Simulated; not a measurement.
# What PBE and HSE06 cost for Hf3Si5O16

The system is a supercell of composition Hf3Si5O16. A run at the HSE06 level (24 atoms, 1×1×1 shifted k mesh) needed 9.7 s, on 8 threads of an Intel Xeon 6975P-C (Granite Rapids), building on an earlier run. Every run below took under ten seconds.

Cell: 24 atoms, edges of 6.647, 6.647 and 6.015 Å, angles of 90°, 11.07 Å³ per atom. Single points with forces, run with an electronic-structure code. Settings: a 1×1×1 shifted k mesh; no spin polarisation. Hardware for each run: 8 threads of an Intel Xeon 6975P-C (Granite Rapids).

| Method | Basis | Gap (eV) | Largest force (eV/Å) | Wall time | Notes |
| --- | --- | --- | --- | --- | --- |
| PBE | PAW (an earlier set), 550 eV | 3.60 | 0.010 | 1.6 s |  |
| r²SCAN | PAW (an earlier set), 500 eV | 4.25 | 0.453 | 2.3 s |  |
| HSE06 | PAW (an earlier set), 420 eV | 5.36 | 0.618 | 9.7 s | started from an earlier run; also populations and analysis of states |

No ratio to PBE is drawn for r²SCAN or HSE06, since the runs differ in settings.

The HSE06 run was launched with `dft run input.yaml --threads 8 --pin off --max-ram 18841MiB --backend cpu --events-out ev --progress --plain --runs-dir out`.

Times are wall-clock times, each measured once on a shared host, where other jobs can slow it. The program was a development build of December 2026, and later builds may differ in speed. Gaps lie between the cell's highest filled and lowest empty level on the k mesh. The 1×1×1 mesh is coarse, and a denser one would cost more. The results hold for the settings shown, and need not be converged.
